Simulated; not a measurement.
# Timings for C2H4Al2: HF and r²SCAN

C2H4Al2 (SMILES C=[C]1[Al+][AlH2-]1) has 8 atoms, and is taken here as neutral and with spin multiplicity 1. A run at the r²SCAN-D4/def2-SVP level (84 basis functions) finished in 2.9 s, on 2 threads of an Intel Xeon at 2.5 GHz (Skylake/Cascade Lake).

Neighbour distances include: Al–Al 2.70 Å, Al–C 1.97 to 2.07 Å, C–C 1.34 Å, Al–H 1.57 to 1.58 Å. Single points, run with an electronic-structure code. Each run used 2 threads of an Intel Xeon at 2.5 GHz (Skylake/Cascade Lake).

| Method | Basis | Energy (hartree) | HOMO–LUMO gap (eV) | Wall time | Notes |
| --- | --- | --- | --- | --- | --- |
| r²SCAN-D4 | def2-SVP (84 functions) | −563.05365 | 1.62 | 2.9 s | no search from other starts |
| HF | STO-3G (32 functions) | −555.00930 | – | 0.54 s |  |

No cost ratio is given, since the runs differ in settings.

The r²SCAN-D4/def2-SVP run was launched with `dft run input.yaml --threads 2 --pin off --max-ram 4350MiB --events-out events.jsonl --progress --plain --runs-dir runs`.

Each time is the wall time of a single run on a host shared with other jobs, which makes it rough. The program was a development build of December 2026, and later builds may differ in speed. Unless noted, its times include a search for a lower state from other starts. The results hold for the settings shown, and need not be converged.
